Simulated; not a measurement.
# C3HFSe: results and run times by method

C3HFSe (SMILES FC=C=C=[Se]) has 6 atoms, and is taken here as neutral and with spin multiplicity 1. A run at the CCSD(T)/def2-SVP level (93 basis functions) finished in 15 s, on 1 thread of an Arm Neoverse V1. Every run below took under a minute.

Neighbour distances: C–Se 1.72 Å, C–F 1.34 Å, C–C 1.27 to 1.32 Å, C–H 1.09 Å. Single points, computed with an electronic-structure code. Each run used 1 thread of an Arm Neoverse V1.

| Method | Basis | Energy (hartree) | Correlation energy (hartree) | HOMO–LUMO gap (eV) | Dipole (D) | Wall time | Notes |
| --- | --- | --- | --- | --- | --- | --- | --- |
| PBE0 | def2-TZVPD (217 functions) | −2615.78591 | – | 3.21 | 1.62 | 16 s | also forces |
| MP2 | def2-TZVPP (186 functions) | −2614.40892 | −0.97035 | – | – | 8.7 s | 13 frozen orbitals |
| CCSD(T) | def2-SVP (93 functions) | −2613.72638 | −0.84149 | – | – | 15 s | 13 frozen orbitals |

No ratio to PBE0/def2-TZVPD is drawn for MP2/def2-TZVPP or CCSD(T)/def2-SVP, since the runs differ in settings.

Another geometry was used too. Neighbour distances: C–Se 1.70 Å, C–F 1.34 Å, C–C 1.26 to 1.32 Å, C–H 1.08 Å. Single point, computed with an electronic-structure code. Settings: def2-SVP (93 functions); no search from other starts. r²SCAN-D4 took 2.7 s on 1 thread of an Arm Neoverse V1. Result: energy −2615.65049 hartree.

The CCSD(T)/def2-SVP run was launched with `dft run input.yaml --threads 1 --pin off --max-ram 2610MiB --events-out events.jsonl --progress --plain --runs-dir runs`.

Each time is the wall time of a single run on a shared host, where other jobs can slow it. The program was a development build of December 2026, and later builds may differ in speed. Unless noted, its times include a search for a lower state from other starts. Results belong to these settings; their convergence is not shown here.
